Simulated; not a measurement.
# WMo2: results and run times by method

The system is a crystal of composition WMo2. A run at the r²SCAN level (6 atoms, 10×10×4 k mesh) took 59 s, on 1 thread of an Intel Xeon at 2.5 GHz (Skylake/Cascade Lake). Every run below took under five minutes.

Cell: 6 atoms, space group P4/nmm, edges of 3.170, 3.170 and 9.492 Å, angles of 90°, 15.89 Å³ per atom. Single points with forces and stress, run with an electronic-structure code. Settings: a 10×10×4 k mesh; no spin polarisation. Hardware for each run: 1 thread of an Intel Xeon at 2.5 GHz (Skylake/Cascade Lake).

| Method | Basis | Gap (eV) | Pressure (GPa) | Largest force (eV/Å) | Wall time | Notes |
| --- | --- | --- | --- | --- | --- | --- |
| PBE | PAW, 420 eV | none | 0.0 | 0.007 | 3.2 min | also bands on a path, DOS, Bader charges, populations and fields on a grid |
| r²SCAN | PAW, 500 eV | none | −3.1 | 0.041 | 59 s |  |

No ratio is drawn from the two times, since the runs differ in settings.

The r²SCAN run was launched with `dft run input.yaml --threads 1 --pin off --max-ram 2560MiB --backend cpu --events-out ev --progress --plain --runs-dir out`.

Each time is the wall time of a single run on a shared host, where other jobs can slow it. The program was a development build of December 2026, and later builds may differ in speed. The results hold for the settings shown, and need not be converged.
